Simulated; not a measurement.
# Timings for GaSiH4O2: PBE, CCSD(T) and more

GaSiH4O2 (SMILES [OH][Ga][O][SiH3]) has 8 atoms, and is taken here as neutral and with spin multiplicity 2. A run at the CCSD(T)/def2-TZVPP level (208 basis functions) needed 15 s, on one NVIDIA H100 GPU and 2 threads of an AMD EPYC 7R13 (Zen 3).

Neighbour distances: Ga–O 1.79 to 1.80 Å, Si–O 1.64 Å, Si–H 1.49 Å, O–H 0.96 Å. Single points, run with an electronic-structure code. Settings: unrestricted.

| Method | Basis | Energy (hartree) | Correlation energy (hartree) | Dipole (D) | Wall time | Hardware | Notes |
| --- | --- | --- | --- | --- | --- | --- | --- |
| PBE-D4 | def2-TZVPP (208 functions) | −2366.73961 | – | 0.32 | 3.8 s | 2 threads, AMD EPYC 7R13 (Zen 3) | also forces |
| r²SCAN-D4 | def2-TZVPP (208 functions) | −2367.23422 | – | 0.38 | 9.0 s | 2 threads, AMD EPYC 7R13 (Zen 3) | also forces |
| B3LYP-D4 | def2-TZVPP (208 functions) | −2367.42669 | – | 0.53 | 6.5 s | 2 threads, AMD EPYC 7R13 (Zen 3) | also forces |
| PBE0-D4 | def2-TZVPP (208 functions) | −2366.80500 | – | – | 5.5 s | 2 threads, AMD EPYC 7R13 (Zen 3) |  |
| ωB97M-V | def2-TZVPP (208 functions) | −2367.16655 | – | 0.53 | 18 s | 2 threads, AMD EPYC 7R13 (Zen 3) | also forces |
| B2PLYP | def2-TZVPP (208 functions) | −2366.76390 | – | – | 8.0 s | 2 threads, AMD EPYC 7R13 (Zen 3) | 16 frozen orbitals |
| MP2 | def2-QZVPP (393 functions) | −2365.55869 | −1.09954 | – | 10 s | 1 × NVIDIA H100 + 2 threads, AMD EPYC 7R13 (Zen 3) | 16 frozen orbitals |
| CCSD(T) | def2-TZVPP (208 functions) | −2365.25363 | −0.85231 | – | 15 s | 1 × NVIDIA H100 + 2 threads, AMD EPYC 7R13 (Zen 3) | 16 frozen orbitals |

No ratio to PBE-D4/def2-TZVPP is drawn for the higher levels, because of different hardware or settings or searches for a lower state.

Neighbour distances at the start: Ga–O 1.80 to 1.83 Å, Si–O 1.62 Å, Si–H 1.47 Å, O–H 0.96 Å. Geometry optimisation, computed with an electronic-structure code. Settings: def2-TZVP (171 functions); unrestricted. PBE0-D4 took 95 s on one NVIDIA H100 GPU and 2 threads of an AMD EPYC 7R13 (Zen 3). Result: energy −2366.80297 hartree, dipole 0.48 D.

The CCSD(T)/def2-TZVPP run was launched with `dft run in.yaml --threads 2 --pin off --events-out ev --progress --plain --max-ram 32768MiB --backend cuda --devices 0, --max-vram 18GiB`.

Each time is the wall time of a single run on a host shared with other jobs, which makes it rough. Other jobs may have used the GPU too. The program was a development build of December 2026, and later builds may differ in speed. Unless noted, its times include a search for a lower state from other starts. Results belong to these settings; their convergence is not shown here.
